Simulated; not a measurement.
# What r²SCAN and HSE06 cost for Na2Br2

The system is an interface cell of composition Na2Br2. A run at the HSE06 level (4 atoms, 4×4×2 k mesh) finished in 18 s, on one NVIDIA H100 GPU and 2 threads of an AMD EPYC 7R13 (Zen 3). Every run below took under a minute.

Cell: 4 atoms, edges of 3.960, 3.960 and 6.074 Å, angles of 90°. Single points with forces, populations and analysis of states, computed with an electronic-structure code. Settings: a 4×4×2 k mesh; no spin polarisation. Each one ran with one NVIDIA H100 GPU and 2 threads of an AMD EPYC 7R13 (Zen 3).
- r²SCAN (plane waves to 500 eV with PAW): 7.8 s; gap 5.32 eV
- HSE06 (plane waves to 420 eV with PAW; also fields on a grid): 18 s; gap 5.74 eV

No cost ratio is given, since the runs differ in settings.

The HSE06 run was launched with `dft run in.yaml --threads 2 --pin off --max-ram 30400MiB --runs-dir r --events-out ev --progress --plain --backend cuda --devices 0, --max-vram 18GiB`.

Times are wall-clock times, each measured once on a shared host, where other jobs can slow it. Other jobs may have used the GPU too. The times of the program are those of a development build of December 2026. Gaps lie between the cell's highest filled and lowest empty level on the k mesh. The results hold for the settings shown, and need not be converged.
